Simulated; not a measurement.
# Timings for BSiH7O4: HF and r²SCAN

BSiH7O4 has 13 atoms, and is taken here as neutral and with spin multiplicity 1. A run at the r²SCAN-D4/def2-SVP level (123 basis functions) needed 3.3 s, on 2 threads of an Arm Neoverse V2. Every run below took under ten seconds.

Neighbour distances include: Si–O 1.61 to 1.65 Å, B–O 1.38 Å, Si–H 1.46 Å, O–H 0.95 to 0.97 Å. No bond of normal length joins BH3O and SiH4O3, which come within 1.81 Å. Single points, run with an electronic-structure code. Hardware for each run: 2 threads of an Arm Neoverse V2.
- r²SCAN-D4 (def2-SVP, 123 functions; no search from other starts): 3.3 s; energy −619.08091 hartree, HOMO–LUMO gap 7.69 eV
- HF (STO-3G, 41 functions): 0.22 s; energy −609.51572 hartree

No cost ratio is given, since the runs differ in settings.

The r²SCAN-D4/def2-SVP run was launched with `dft run input.yaml --threads 2 --pin off --max-ram 5220MiB --events-out events.jsonl --progress --plain --runs-dir runs`.

Each time is the wall time of a single run on a host shared with other jobs, which makes it rough. The program was a development build of December 2026, and later builds may differ in speed. Unless noted, its times include a search for a lower state from other starts. Results belong to these settings; their convergence is not shown here.
